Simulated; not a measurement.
# What PBE and PBE0 cost for C4H9F3Ge

C4H9F3Ge has 17 atoms, and is taken here with a charge of +1 and with spin multiplicity 2. A run at the PBE0-D4/def2-TZVP level (319 basis functions) needed 76 s, on 4 threads of an Intel Xeon at 2.5 GHz. Every run below took under five minutes.

Neighbour distances: Ge–C 1.95 to 2.00 Å, C–F 1.35 Å, C–H 1.10 Å. Single points, computed with an electronic-structure code. Settings: def2-TZVP (319 functions); unrestricted; no search from other starts. Hardware for each run: 4 threads of an Intel Xeon at 2.5 GHz.

| Method | Energy (hartree) | Wall time | Notes |
| --- | --- | --- | --- |
| PBE-D4 | −2533.43188 | 15 s | started from an earlier run |
| PBE0-D4 | −2533.48986 | 76 s |  |

No ratio is drawn from the two times, since the runs differ in settings.

The PBE0-D4 run was launched with `dft run in.yaml --threads 4 --pin off --events-out ev --progress --plain --max-ram 4787MiB`.

Times are wall-clock times, each measured once on a shared host, where other jobs can slow it. The times of the program are those of a development build of December 2026. The results hold for the settings shown, and need not be converged.
